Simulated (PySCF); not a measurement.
# How long does PBE0 take for C5H13GaSi?

C5H13GaSi (SMILES [SiH3][CH2][Ga]1[CH2]CC[CH2]1) has 20 atoms, and is taken here as neutral and with spin multiplicity 1. An NMR calculation at the PBE0/pcSseg-1 level (215 basis functions) needed 76 s in PySCF, on 1 thread of an Arm Neoverse N1.

Neighbour distances include: Ga–C 1.97 to 1.99 Å, Si–C 1.87 Å, C–C 1.54 Å, Si–H 1.50 Å. NMR calculations, computed with PySCF 2.14.0 (with in-house routines). Settings: pcSseg-1 (215 functions); density fitting. Hardware for each run: 1 thread of an Arm Neoverse N1.
- PBE: 90 s; mean C shielding 160.7 ppm, mean H shielding 29.47 ppm, HOMO–LUMO gap 4.00 eV
- PBE0 (also field gradients): 76 s; mean C shielding 167.9 ppm, mean H shielding 29.67 ppm, HOMO–LUMO gap 5.97 eV

No cost ratio is given, since the runs differ in settings.

Times are wall-clock times, each measured once on a host shared with other jobs, which makes it rough. Results belong to these settings; their convergence is not shown here.
